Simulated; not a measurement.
# What PBE and HSE06 cost for Al31SbN32

The system is a supercell of composition Al31SbN32 with a charge of +2 per cell. A run at the HSE06 level (64 atoms, 1×1×1 shifted k mesh) finished in 1.7 min, on 7 threads of an Arm Neoverse V2.

Cell: 64 atoms, edges of 8.755 Å, angles of 90°, 10.49 Å³ per atom. Single points with forces, populations and analysis of states, run with an electronic-structure code. Settings: a 1×1×1 shifted k mesh; no spin polarisation; symmetry off.

| Method | Basis | Gap (eV) | Largest force (eV/Å) | Wall time | Hardware |
| --- | --- | --- | --- | --- | --- |
| LDA | PAW, 420 eV | 3.45 | 0.076 | 8.6 s | 1 × NVIDIA H100 + 2 threads, AMD EPYC 7R13 (Zen 3) |
| PBE | PAW, 420 eV | 3.55 | 0.128 | 17 s | 1 × NVIDIA H100 + 2 threads, AMD EPYC 7R13 (Zen 3) |
| r²SCAN | PAW, 500 eV | 4.05 | 0.113 | 17 s | 1 × NVIDIA H100 + 2 threads, AMD EPYC 7R13 (Zen 3) |
| HSE06 | PAW, 420 eV | 5.00 | 0.329 | 1.7 min | 7 threads, Arm Neoverse V2 |
| PBE0 | PAW, 420 eV | 5.77 | 0.343 | 34 s | 1 × NVIDIA H100 + 2 threads, AMD EPYC 7R13 (Zen 3) |

No ratio to PBE is drawn for r²SCAN, HSE06 or PBE0, because of different hardware or settings or a GPU on a shared host. The gap is 1.45 eV wider with HSE06 than with PBE.

The HSE06 run was launched with `dft run in.yaml --threads 7 --pin off --max-ram 13300MiB --runs-dir r --events-out ev --progress --plain`.

Each time is the wall time of a single run on a host shared with other jobs, which makes it rough. Other jobs may have used the GPU too. The times of the program are those of a development build of December 2026. Gaps lie between the cell's highest filled and lowest empty level on the k mesh. The 1×1×1 mesh is coarse, and a denser one would cost more. Results belong to these settings; their convergence is not shown here.
